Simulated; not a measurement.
# C2H5Se at 6 levels of theory: results, times and hardware

C2H5Se has 8 atoms, and is taken here with a charge of +1 and with spin multiplicity 1. A run at the CCSD(T)/def2-TZVPP level (180 basis functions) took 56 s, on 2 threads of an Intel Xeon Platinum 8259CL (Cascade Lake).

Neighbour distances: C–Se 1.77 Å, C–C 1.45 Å, Se–H 1.48 Å, C–H 1.09 to 1.10 Å. Single points, computed with an electronic-structure code. Settings: def2-TZVPP (180 functions). Each run used 2 threads of an Intel Xeon Platinum 8259CL (Cascade Lake).

| Method | Energy (hartree) | Correlation energy (hartree) | HOMO–LUMO gap (eV) | Wall time | Notes |
| --- | --- | --- | --- | --- | --- |
| PBE-D4 | −2480.02747 | – | – | 3.0 s |  |
| r²SCAN-D4 | −2480.43225 | – | – | 6.0 s |  |
| B3LYP-D4 | −2480.54048 | – | – | 3.9 s |  |
| PBE0-D4 | −2480.11162 | – | 5.82 | 4.0 s |  |
| ωB97M-V | −2480.30499 | – | – | 10 s |  |
| CCSD(T) | −2478.88167 | −0.65363 | – | 56 s | 11 frozen orbitals |

At the same numerical settings on the same kind of machine, r²SCAN-D4 took about 2.0 times as long as PBE-D4, ωB97M-V about 3.3 times and CCSD(T) about 19 times.

The CCSD(T) run was launched with `dft run in.yaml --threads 2 --pin off --events-out ev --progress --plain --max-ram 4352MiB`.

Each time is the wall time of a single run on a shared host, where other jobs can slow it. The program was a development build of December 2026, and later builds may differ in speed. Unless noted, its times include a search for a lower state from other starts. Results belong to these settings; their convergence is not shown here.
